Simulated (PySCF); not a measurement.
# The cost of calculations on C6H6N2O

C6H6N2O (SMILES N#CC1=CCN(C=O)C1) has 15 atoms, and is taken here as neutral and with spin multiplicity 1. An NMR calculation at the PBE0/pcSseg-1 level (183 basis functions) finished in 24 s in PySCF, on 1 thread of an Arm Neoverse V2.

Neighbour distances: C–O 1.21 Å, C–N 1.15 to 1.45 Å, C–C 1.33 to 1.50 Å, C–H 1.07 to 1.11 Å. NMR calculations, run with PySCF 2.14.0 (with in-house routines). Settings: density fitting.
- PBE0 (pcSseg-1, 183 functions; also field gradients): 24 s on 1 thread of an Arm Neoverse V2; mean C shielding 76.4 ppm, mean H shielding 26.14 ppm, HOMO–LUMO gap 5.68 eV
- WP04 (IGLO-II, 234 functions): 42 s on 1 thread of an Intel Xeon Platinum 8488C (Sapphire Rapids); mean C shielding 69.5 ppm, mean H shielding 27.14 ppm, HOMO–LUMO gap 4.77 eV

No ratio is drawn from the two times, since the runs differ in hardware and settings.

Times are wall-clock times, each measured once on a shared host, where other jobs can slow it. Results belong to these settings; their convergence is not shown here.
